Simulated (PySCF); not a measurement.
The cost of calculations on C6H7P

C6H7P has 14 atoms, and is taken here as neutral and with spin multiplicity 1. An NMR calculation at the PBE0/pcSseg-1 level (161 basis functions) finished in 42 s in PySCF, on 1 thread of an AMD EPYC 7R43 (Zen 3).

Neighbour distances: C–P 1.60 Å, C–C 1.35 to 1.59 Å, C–H 1.07 to 1.22 Å. No bond of normal length joins C6H6P and H, which come within 1.38 Å. TDDFT calculation with polarisability and fields on a grid, computed with PySCF 2.14.0 (with in-house routines). Settings: def2-SVPD (200 functions); density fitting. CAM-B3LYP (5 singlets and 2 triplets) took 50 s on 1 thread of an AMD EPYC 7R43 (Zen 3). Result: lowest singlet excitation 3.45 eV, HOMO–LUMO gap 6.59 eV.

The geometry is the same as above. NMR calculation with field gradients, a triplet excitation and fields on a grid, run with PySCF 2.14.0 (with in-house routines). Settings: pcSseg-1 (161 functions); density fitting. PBE0 took 42 s on 1 thread of an AMD EPYC 7R43 (Zen 3). Result: mean C shielding 81.7 ppm, mean H shielding 26.02 ppm, HOMO–LUMO gap 4.45 eV.

Times are wall-clock times, each measured once on a shared host, where other jobs can slow it. Results belong to these settings; their convergence is not shown here.
